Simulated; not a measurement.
# Si2PN2H7 at 12 levels of theory: results, times and hardware

Si2PN2H7 has 12 atoms, and is taken here as neutral and with spin multiplicity 1. A run at the CCSD(T)/def2-TZVPP level (286 basis functions) finished in 3.2 min, on 4 threads of an Arm Neoverse V2.

Neighbour distances include: Si–P 2.30 Å, P–N 1.80 Å, Si–N 1.71 to 2.07 Å, P–H 1.42 Å. Single points, computed with an electronic-structure code. Hardware for each run: 4 threads of an Arm Neoverse V2.

| Method | Basis | Energy (hartree) | Correlation energy (hartree) | HOMO–LUMO gap (eV) | Dipole (D) | Wall time | Notes |
| --- | --- | --- | --- | --- | --- | --- | --- |
| LDA | def2-TZVPP (286 functions) | −1029.66167 | – | 2.51 | – | 1.7 s |  |
| BLYP-D4 | def2-TZVPP (286 functions) | −1034.13897 | – | 2.62 | – | 2.4 s |  |
| B97M-V | def2-TZVPP (286 functions) | −1033.90810 | – | 3.01 | – | 11 s |  |
| r²SCAN-D4 | def2-TZVPP (286 functions) | −1034.02100 | – | 2.99 | 3.61 | 5.5 s | also forces |
| HF | def2-TZVPD (266 functions) | −1031.67921 | – | – | – | 1.8 s |  |
| BHLYP-D4 | def2-TZVPP (286 functions) | −1034.10887 | – | 6.21 | – | 4.1 s |  |
| HSE06-D4 | def2-TZVPP (286 functions) | −1033.64363 | – | 3.66 | – | 4.5 s |  |
| PBE0-D4 | def2-TZVPP (286 functions) | −1033.67025 | – | 4.43 | – | 4.1 s |  |
| B2PLYP | def2-TZVPP (286 functions) | −1033.70436 | – | – | – | 6.5 s | 17 frozen orbitals |
| MP2 | def2-QZVPP (534 functions) | −1032.59287 | −0.87814 | – | – | 27 s | 17 frozen orbitals |
| RPA@PBE | def2-TZVPP (286 functions) | −1033.01229 | −1.40420 | – | – | 7.0 s | 17 frozen orbitals |
| CCSD(T) | def2-TZVPP (286 functions) | −1032.59503 | −0.91357 | – | – | 3.2 min | 17 frozen orbitals |

At the same numerical settings on the same kind of machine, B2PLYP/def2-TZVPP took about 3.8 times as long as LDA/def2-TZVPP, RPA@PBE/def2-TZVPP about 4.1 times and CCSD(T)/def2-TZVPP about 110 times. No ratio to LDA/def2-TZVPP is drawn for r²SCAN-D4/def2-TZVPP or MP2/def2-QZVPP, since the runs differ in settings.

The CCSD(T)/def2-TZVPP run was launched with `dft run in.yaml --threads 4 --pin off --events-out ev --progress --plain --max-ram 10444MiB`.

Times are wall-clock times, each measured once on a shared host, where other jobs can slow it. The times of the program are those of a development build of December 2026. Unless noted, its times include a search for a lower state from other starts. The results hold for the settings shown, and need not be converged.
